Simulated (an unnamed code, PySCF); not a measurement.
# The cost of calculations on C4H9B2F

C4H9B2F (SMILES BC(BF)C(=C)C) has 16 atoms, and is taken here as neutral and with spin multiplicity 1. A run at the CCSD(T)/def2-SVP level (143 basis functions) needed 29 s in the unnamed code, on 4 threads of an Arm Neoverse V1.

Neighbour distances include: B–F 1.33 Å, C–C 1.35 to 1.53 Å, B–C 1.54 to 1.59 Å, C–H 1.09 to 1.10 Å. Single points, run with the unnamed code. Each one ran with 4 threads of an Arm Neoverse V1.
- MP2 (def2-TZVPP, 343 functions; 7 frozen orbitals): 8.1 s; energy −306.77446 hartree, correlation energy −1.11980 hartree
- CCSD(T) (def2-SVP, 143 functions; 7 frozen orbitals): 29 s; energy −306.30978 hartree, correlation energy −1.00303 hartree

No ratio is drawn from the two times, since the runs differ in settings.

Another geometry was used too. Neighbour distances include: B–F 1.32 Å, C–C 1.32 to 1.50 Å, B–C 1.58 Å, C–H 1.08 to 1.10 Å. TDDFT calculation with polarisability, computed with PySCF 2.14.0 (with in-house routines). Settings: def2-SVPD (215 functions); density fitting; PBE0 (6 singlets and 2 triplets). Result: lowest singlet excitation 3.76 eV, HOMO–LUMO gap 4.96 eV.

Another geometry was used too. Neighbour distances include: B–F 1.32 Å, C–C 1.32 to 1.50 Å, B–C 1.57 to 1.58 Å, C–H 1.08 to 1.10 Å. Single point, computed with the unnamed code. Settings: def2-SVP (143 functions); no search from other starts. r²SCAN-D4 took 1.6 s on 4 threads of an Arm Neoverse V1. Result: energy −306.98059 hartree.

The CCSD(T)/def2-SVP run was launched with `dft run input.yaml --threads 4 --pin off --max-ram 7830MiB --events-out events.jsonl --progress --plain --runs-dir runs`.

Each time is the wall time of a single run on a host shared with other jobs, which makes it rough. The unnamed code was a development build of December 2026, and later builds may differ in speed. Unless noted, its times include a search for a lower state from other starts. The results hold for the settings shown, and need not be converged.
